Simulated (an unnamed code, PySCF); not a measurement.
What CCSD(T) cost for CH2In

CH2In has 4 atoms, and is taken here as neutral and with spin multiplicity 2. A run at the CCSD(T)/def2-TZVPP level (109 basis functions) needed 53 s in the unnamed code, on 1 thread of an Intel Xeon Platinum 8259CL (Cascade Lake).

Neighbour distances: In–C 2.22 Å, C–H 1.11 Å. Single points, computed with the unnamed code. Settings: def2-TZVPP (109 functions); unrestricted; core potential. Hardware for each run: 1 thread of an Intel Xeon Platinum 8259CL (Cascade Lake).

Method   Energy (hartree)  Correlation energy (hartree)  Wall time  Notes
BLYP     −229.33354        –                             13 s
SVWN5    −228.68995        –                             4.8 s
r²SCAN   −229.43328        –                             11 s
HF       −228.20747        –                             9.3 s
B3LYP    −229.46315        –                             3.6 s
PBE0-D4  −229.33838        –                             6.6 s
ωB97M-V  −229.30860        –                             22 s
B2PLYP   −229.13716        –                             21 s       5 frozen orbitals
MP2      −228.62124        −0.41377                      27 s       5 frozen orbitals
RPA@PBE  −228.82294        −0.64233                      16 s       5 frozen orbitals
CCSD(T)  −228.64771        −0.44024                      53 s       5 frozen orbitals

No ratio to BLYP is drawn for the higher levels, because of different settings or searches for a lower state. MP2 gives 94 % of the correlation energy of CCSD(T).

Another geometry was used too. Neighbour distances: In–C 2.21 Å, C–H 1.09 Å. Single points, run with PySCF 2.14.0. Settings: def2-SVPD (68 functions); unrestricted; core potential. Each one ran with 1 thread of an Arm Neoverse V1.

Method   Energy (hartree)  Correlation energy (hartree)  Dipole (D)  Notes
PBE      −229.28448        –                             0.04
r²SCAN   −229.38287        –                             0.08
ωB97M-V  −229.25819        –                             0.04
B2PLYP   −229.01919        –                             –           5 frozen orbitals
CCSD(T)  −228.39140        −0.23170                      –           5 frozen orbitals

No ratio to PBE is drawn for the higher levels, since the runs differ in settings.

The CCSD(T)/def2-TZVPP run was launched with:
    dft run in.yaml --threads 1 --pin off --max-ram 3480MiB --events-out events.jsonl --progress --plain --runs-dir runs

Each time is the wall time of a single run on a host shared with other jobs, which makes it rough. The unnamed code was a development build of December 2026, and later builds may differ in speed. Unless noted, its times include a search for a lower state from other starts. The results hold for the settings shown, and need not be converged.
